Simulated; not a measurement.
# How long does PBE0 take for C33H18N2S6?

C33H18N2S6 has 59 atoms, and is taken here with a charge of −1 and with spin multiplicity 2. A run at the PBE0-D4/def2-SVP level (688 basis functions) took 11 s, on one NVIDIA H100 GPU and 2 threads of an AMD EPYC 7R13 (Zen 3). Every run below took under a minute.

Neighbour distances: C–S 1.75 to 1.78 Å, C–N 1.18 to 1.45 Å, C–C 1.38 to 1.44 Å, C–H 1.10 to 1.12 Å. Single points, run with an electronic-structure code. Settings: def2-SVP (688 functions); unrestricted; no search from other starts; density fitting. Each one ran with one NVIDIA H100 GPU and 2 threads of an AMD EPYC 7R13 (Zen 3).
- PBE-D4 (started from an earlier run): 8.5 s; energy −3762.79840 hartree
- revPBE-D4 (started from an earlier run): 8.5 s; energy −3764.93289 hartree
- PBE0-D4: 11 s; energy −3763.05304 hartree

No ratio to PBE-D4 is drawn for PBE0-D4, since the runs differ in settings.

The PBE0-D4 run was launched with `dft run in.yaml --threads 2 --pin off --events-out ev --progress --plain --max-ram 22528MiB --backend cuda --devices 0, --max-vram 18GiB`.

Each time is the wall time of a single run on a shared host, where other jobs can slow it. Other jobs may have used the GPU too. The program was a development build of December 2026, and later builds may differ in speed. Results belong to these settings; their convergence is not shown here.
